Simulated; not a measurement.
# The cost of calculations on Rb6

Rb6 has 6 atoms, and is taken here as neutral and with spin multiplicity 1. A run at the CCSD(T)/def2-SVP level (144 basis functions) finished in 2.5 min, on 2 threads of an Intel Xeon Platinum 8259CL (Cascade Lake), building on an earlier run. Every run below took under five minutes.

Neighbour distances: Rb–Rb 4.68 to 4.76 Å. Single points, computed with an electronic-structure code. Settings: no search from other starts; core potential; started from an earlier run. Hardware for each run: 2 threads of an Intel Xeon Platinum 8259CL (Cascade Lake).

| Method | Basis | Energy (hartree) | Correlation energy (hartree) | HOMO–LUMO gap (eV) | Dipole (D) | Wall time | Notes |
| --- | --- | --- | --- | --- | --- | --- | --- |
| PBE | def2-TZVP (198 functions) | −144.58180 | – | 0.63 | 0.95 | 12 s | also forces |
| r²SCAN | def2-TZVP (198 functions) | −144.64511 | – | 0.74 | – | 19 s |  |
| BHLYP | def2-TZVP (198 functions) | −144.29755 | – | 1.82 | – | 14 s |  |
| HSE06 | def2-TZVP (198 functions) | −144.56534 | – | 0.74 | – | 13 s |  |
| PBE0 | def2-TZVP (198 functions) | −144.57036 | – | 1.26 | – | 13 s |  |
| CCSD(T) | def2-SVP (144 functions) | −143.24864 | −0.44199 | – | – | 2.5 min | no frozen orbitals |

No ratio to PBE/def2-TZVP is drawn for the higher levels, since the runs differ in settings.

The CCSD(T)/def2-SVP run was launched with `dft run in.yaml --threads 2 --pin off --events-out ev --progress --plain --max-ram 4352MiB`.

Each time is the wall time of a single run on a shared host, where other jobs can slow it. The program was a development build of December 2026, and later builds may differ in speed. The results hold for the settings shown, and need not be converged.
